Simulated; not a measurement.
# Si2H2 at 9 levels of theory: results, times and hardware

Si2H2 has 4 atoms, and is taken here as neutral and with spin multiplicity 1. A run at the CCSD(T)/cc-pVTZ level (96 basis functions) needed 13 s, on one NVIDIA H100 GPU and 2 threads of an AMD EPYC 7R13 (Zen 3). Every run below took under a minute.

Neighbour distances: Si–Si 2.27 Å, Si–H 1.51 Å. Single points, run with an electronic-structure code. Settings: cc-pVTZ (96 functions); unrestricted.

| Method | Energy (hartree) | Correlation energy (hartree) | Wall time | Hardware | Notes |
| --- | --- | --- | --- | --- | --- |
| PBE | −579.78414 | – | 13 s | 1 thread, AMD EPYC 7R13 (Zen 3) |  |
| r²SCAN | −580.02778 | – | 31 s | 1 thread, AMD EPYC 7R13 (Zen 3) |  |
| HF | −578.94547 | – | 8.0 s | 1 thread, AMD EPYC 7R13 (Zen 3) |  |
| B3LYP | −580.12267 | – | 22 s | 1 thread, AMD EPYC 7R13 (Zen 3) |  |
| PBE0 | −579.83445 | – | 20 s | 1 thread, AMD EPYC 7R13 (Zen 3) |  |
| ωB97M-V | −580.02412 | – | 53 s | 1 thread, AMD EPYC 7R13 (Zen 3) |  |
| B2PLYP | −579.83136 | – | 17 s | 1 thread, AMD EPYC 7R13 (Zen 3) | 10 frozen orbitals |
| RPA@PBE | −579.32094 | −0.42005 | 19 s | 1 thread, AMD EPYC 7R13 (Zen 3) | 10 frozen orbitals |
| CCSD(T) | −579.17743 | −0.23193 | 13 s | 1 × NVIDIA H100 + 2 threads, AMD EPYC 7R13 (Zen 3) | 10 frozen orbitals |

No ratio to PBE is drawn for the higher levels, because of different hardware or searches for a lower state. ⟨S²⟩ of the unrestricted determinant reaches 1.35, against 0.00 for a pure spin state. The T1 diagnostic reaches 0.071, so coupled cluster is less dependable here than usual.

The CCSD(T) run was launched with `dft run in.yaml --threads 2 --pin off --events-out ev --progress --plain --max-ram 24576MiB --backend cuda --devices 0, --max-vram 18GiB`.

Each time is the wall time of a single run on a host shared with other jobs, which makes it rough. Other jobs may have used the GPU too. The program was a development build of December 2026, and later builds may differ in speed. Unless noted, its times include a search for a lower state from other starts. The results hold for the settings shown, and need not be converged.
